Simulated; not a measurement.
# The cost of calculations on Na8Cl8

Na8Cl8 has 16 atoms, and is taken here with a charge of +1 and with spin multiplicity 2. A run at the PBE0-D4/def2-SVP level (264 basis functions) needed 1.7 min, on 4 threads of an Arm Neoverse V2. Every run below took under five minutes.

Neighbour distances: Na–Cl 2.52 to 2.73 Å, Na–Na 3.42 to 3.64 Å. Single points, computed with an electronic-structure code. Settings: def2-SVP (264 functions); unrestricted; no search from other starts. Each one ran with 4 threads of an Arm Neoverse V2.

| Method | Energy (hartree) | Wall time | Notes |
| --- | --- | --- | --- |
| PBE-D4 | −4976.63400 | 82 s | started from an earlier run |
| PBE0-D4 | −4977.05875 | 1.7 min |  |

No cost ratio is given, since the runs differ in settings.

The PBE0-D4 run was launched with `dft run in.yaml --threads 4 --pin off --events-out ev --progress --plain --max-ram 6963MiB`.

Times are wall-clock times, each measured once on a shared host, where other jobs can slow it. The program was a development build of December 2026, and later builds may differ in speed. Results belong to these settings; their convergence is not shown here.
